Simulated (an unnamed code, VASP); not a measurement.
# What HSE06 cost for Sr3CaTi4O12

The system is a periodic cell of composition Sr3CaTi4O12. A run at the HSE06 level (40 atoms, 1×1×1 shifted k mesh) took 47 s in the unnamed code, on one NVIDIA H100 GPU and 2 threads of an AMD EPYC 7R13 (Zen 3).

Cell: 40 atoms, space group Cc, edges of 7.748 Å, angles of 90°, 11.63 Å³ per atom. Single point with forces, populations and analysis of states, computed with the unnamed code. Settings: plane waves to 420 eV with PAW; a 1×1×1 shifted k mesh; no spin polarisation; symmetry off. HSE06 took 47 s on one NVIDIA H100 GPU and 2 threads of an AMD EPYC 7R13 (Zen 3). Result: gap 4.56 eV, largest force 0.143 eV/Å.

The cell is the same as above. Single point with forces and stress, run with VASP 6.6.1. Settings: plane waves to 520 eV with PAW (Ca_sv, O, Sr_sv, Ti_sv); a 1×1×1 shifted k mesh; no spin polarisation; symmetry off; PBEsol with 1 MPI rank on an Intel Xeon Platinum 8259CL (Cascade Lake). Result: gap 2.82 eV, pressure 0.7 GPa, largest force 0.145 eV/Å.

A busy host probably lengthened the run of PBEsol.

The HSE06 run was launched with `dft run in.yaml --threads 2 --pin off --max-ram 30400MiB --runs-dir r --events-out ev --progress --plain --backend cuda --devices 0, --max-vram 18GiB`.

Times are wall-clock times, each measured once on a shared host, where other jobs can slow it. Other jobs may have used the GPU too. The unnamed code was a development build of December 2026, and later builds may differ in speed. Gaps are read on the k mesh, which can miss the band edges. The 1×1×1 mesh is coarse, and a denser one would cost more. The results hold for the settings shown, and need not be converged.
